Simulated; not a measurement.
The cost of calculations on C2HBGe

C2HBGe (SMILES B=C=[C]=[Ge]) has 5 atoms, and is taken here as neutral and with spin multiplicity 3, which need not be its ground state. A run at the CCSD(T)/def2-TZVPP level (155 basis functions) finished in 4.6 min, on 1 thread of an AMD EPYC (Zen 3). Every run below took under five minutes.

Neighbour distances: Ge–C 1.82 Å, C–C 1.28 Å, B–C 1.38 Å, B–H 1.15 Å. Single points, computed with an electronic-structure code. Settings: unrestricted. Each run used 1 thread of an AMD EPYC (Zen 3).

Method     Basis                    Energy (hartree)  Wall time  Notes
r²SCAN-D4  def2-SVP (79 functions)  −2178.12070       7.5 s      no search from other starts
HF         STO-3G (34 functions)    −2151.31677       14 s

No cost ratio is given, since the runs differ in settings. ⟨S²⟩ of the unrestricted determinant reaches 2.17, against 2.00 for a pure spin state.

Another geometry was used too. Neighbour distances: Ge–C 1.84 Å, C–C 1.29 Å, B–C 1.39 Å, B–H 1.18 Å. Single point, computed with an electronic-structure code. Settings: def2-TZVPP (155 functions); unrestricted. CCSD(T) (12 frozen orbitals) took 4.6 min on 1 thread of an AMD EPYC (Zen 3). Result: energy −2176.90350 hartree, correlation energy −0.63266 hartree.

⟨S²⟩ of the unrestricted determinant reaches 2.17, against 2.00 for a pure spin state.

The CCSD(T)/def2-TZVPP run was launched with:
    dft run input.yaml --threads 1 --pin off --max-ram 2610MiB --events-out events.jsonl --progress --plain --runs-dir runs

Each time is the wall time of a single run on a host shared with other jobs, which makes it rough. The program was a development build of December 2026, and later builds may differ in speed. Unless noted, its times include a search for a lower state from other starts. Results belong to these settings; their convergence is not shown here.
